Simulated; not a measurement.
# C3H6AlLi: results and run times by method

C3H6AlLi has 11 atoms, and is taken here as neutral and with spin multiplicity 1. A run at the r²SCAN-D4/def2-SVP level (99 basis functions) needed 5.4 s, on 2 threads of an AMD EPYC (Zen 3). Every run below took under ten seconds.

Neighbour distances include: Al–C 2.04 Å, Li–Al 2.46 Å, C–C 1.48 to 1.51 Å, Al–H 1.61 Å. Single points, computed with an electronic-structure code. Each run used 2 threads of an AMD EPYC (Zen 3).
- r²SCAN-D4 (def2-SVP, 99 functions; no search from other starts): 5.4 s; energy −367.52371 hartree
- HF (STO-3G, 35 functions): 1.2 s; energy −361.99878 hartree

No cost ratio is given, since the runs differ in settings.

The r²SCAN-D4/def2-SVP run was launched with `dft run input.yaml --threads 2 --pin off --max-ram 4350MiB --events-out events.jsonl --progress --plain --runs-dir runs`.

Times are wall-clock times, each measured once on a host shared with other jobs, which makes it rough. The times of the program are those of a development build of December 2026. Unless noted, its times include a search for a lower state from other starts. The results hold for the settings shown, and need not be converged.
